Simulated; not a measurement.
# How long does HSE06 take for TiSi10N16?

The system is a supercell of composition TiSi10N16 with a charge of −4 per cell. A run at the HSE06 level (27 atoms, 1×1×1 shifted k mesh) took 10 s, on 8 threads of an AMD EPYC 7R43 (Zen 3).

Cell: 27 atoms, edges of 7.663, 7.663 and 5.852 Å, angles of 90°, 90° and 120°, 11.02 Å³ per atom. Single points with forces, run with an electronic-structure code. Settings: a 1×1×1 shifted k mesh; no spin polarisation. Each run used 8 threads of an AMD EPYC 7R43 (Zen 3).

| Method | Basis | Gap (eV) | Largest force (eV/Å) | Wall time |
| --- | --- | --- | --- | --- |
| LDA | PAW (an earlier set), 420 eV | 3.62 | 0.445 | 1.5 s |
| PBEsol | PAW (an earlier set), 420 eV | 3.68 | 0.162 | 1.2 s |
| r²SCAN | PAW (an earlier set), 500 eV | 4.13 | 0.458 | 2.4 s |
| HSE06 | PAW (an earlier set), 420 eV | 5.25 | 0.539 | 10 s |

At the same numerical settings on the same kind of machine, HSE06 took about 6.7 times as long as LDA. No ratio to LDA is drawn for r²SCAN, since the runs differ in settings. The gap is 1.63 eV wider with HSE06 than with LDA.

The HSE06 run was launched with `dft run input.yaml --threads 8 --pin off --max-ram 18841MiB --backend cpu --events-out ev --progress --plain --runs-dir out`.

Each time is the wall time of a single run on a shared host, where other jobs can slow it. The times of the program are those of a development build of December 2026. Gaps lie between the cell's highest filled and lowest empty level on the k mesh. The 1×1×1 mesh is coarse, and a denser one would cost more. Results belong to these settings; their convergence is not shown here.
